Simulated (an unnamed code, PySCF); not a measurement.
CHF3 at 12 levels of theory: results, times and hardware

CHF3 has 5 atoms, and is taken here with a charge of +1 and with spin multiplicity 2. A run at the MP2/def2-QZVPP level (254 basis functions) needed 5.4 s in the unnamed code, on 4 threads of an Intel Xeon Platinum 8259CL (Cascade Lake).

Neighbour distances: C–F 1.27 Å. No bond of normal length joins CF3 and H, which come within 1.39 Å. Single points, run with the unnamed code. Settings: unrestricted. Each run used 4 threads of an Intel Xeon Platinum 8259CL (Cascade Lake).

Method     Basis                       Energy (hartree)  Correlation energy (hartree)  Wall time  Notes
LDA        def2-TZVPP                  −335.66491        –                             0.64 s
PBE-D4     def2-TZVPP                  −337.58646        –                             1.2 s
r²SCAN-D4  def2-TZVPP                  −337.76464        –                             2.0 s
B3LYP-D4   def2-TZVPP                  −337.89653        –                             1.3 s
PBE0-D4    def2-SVP (61 functions)     −337.16433        –                             0.74 s
ωB97M-V    def2-TZVPP                  −337.80888        –                             3.5 s
B2PLYP     def2-TZVPP                  −337.70342        –                             2.3 s      4 frozen orbitals
MP2        def2-QZVPP (254 functions)  −337.42121        −0.96590                      5.4 s      4 frozen orbitals
CCSD(T)    def2-TZVPP                  −337.35924        −0.91920                      13 s       4 frozen orbitals

No ratio to PBE-D4/def2-TZVPP is drawn for the higher levels, because of different settings or searches for a lower state.

Another geometry was used too. Neighbour distances: C–F 1.27 Å. No bond of normal length joins CF3 and H, which come within 1.38 Å. Single points, run with PySCF 2.14.0 (with in-house routines). Settings: unrestricted; density fitting.

Method        Basis                         Energy (hartree)
BP86-D3(BJ)   def2-TZVP (130 functions)     −337.90520
TPSS-D3(BJ)   ma-def2-TZVP (146 functions)  −337.93483
TPSSh-D3(BJ)  ma-def2-TZVP (146 functions)  −337.89558

With matching settings and hardware, TPSSh-D3(BJ)/ma-def2-TZVP took about as long as TPSS-D3(BJ)/ma-def2-TZVP.

The MP2/def2-QZVPP run was launched with:
    dft run input.yaml --threads 4 --pin off --max-ram 10240MiB --backend cpu --events-out ev --progress --plain --runs-dir out

Times are wall-clock times, each measured once on a shared host, where other jobs can slow it. The times of the unnamed code are those of a development build of December 2026. Unless noted, its times include a search for a lower state from other starts. The results hold for the settings shown, and need not be converged.
